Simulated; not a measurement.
# What r²SCAN and PBE0 cost for CH9FGe2N2

CH9FGe2N2 (SMILES C[NH][GeH2][NH][GeH2][F]) has 15 atoms, and is taken here as neutral and with spin multiplicity 3, which need not be its ground state. A run at the PBE0/def2-SVPD level (231 basis functions) finished in 26 s, on 4 threads of an Arm Neoverse V2. Every run below took under a minute.

Neighbour distances include: Ge–F 1.76 Å, Ge–N 1.82 to 1.85 Å, C–N 1.45 Å, Ge–H 1.53 to 1.55 Å. Single point, run with an electronic-structure code. Settings: def2-SVPD (231 functions); unrestricted. PBE0 took 26 s on 4 threads of an Arm Neoverse V2. Result: energy −4405.24462 hartree.

Another geometry was used too. Neighbour distances include: Ge–F 1.76 Å, Ge–N 1.79 to 1.82 Å, C–N 1.45 Å, Ge–H 1.49 to 1.52 Å. Single point, run with an electronic-structure code. Settings: def2-SVP (165 functions); unrestricted; no search from other starts. r²SCAN-D4 took 4.8 s on 4 threads of an Arm Neoverse V2. Result: energy −4405.86443 hartree.

The PBE0/def2-SVPD run was launched with `dft run input.yaml --threads 4 --pin off --max-ram 7830MiB --events-out events.jsonl --progress --plain --runs-dir runs`.

Times are wall-clock times, each measured once on a host shared with other jobs, which makes it rough. The program was a development build of December 2026, and later builds may differ in speed. Unless noted, its times include a search for a lower state from other starts. The results hold for the settings shown, and need not be converged.
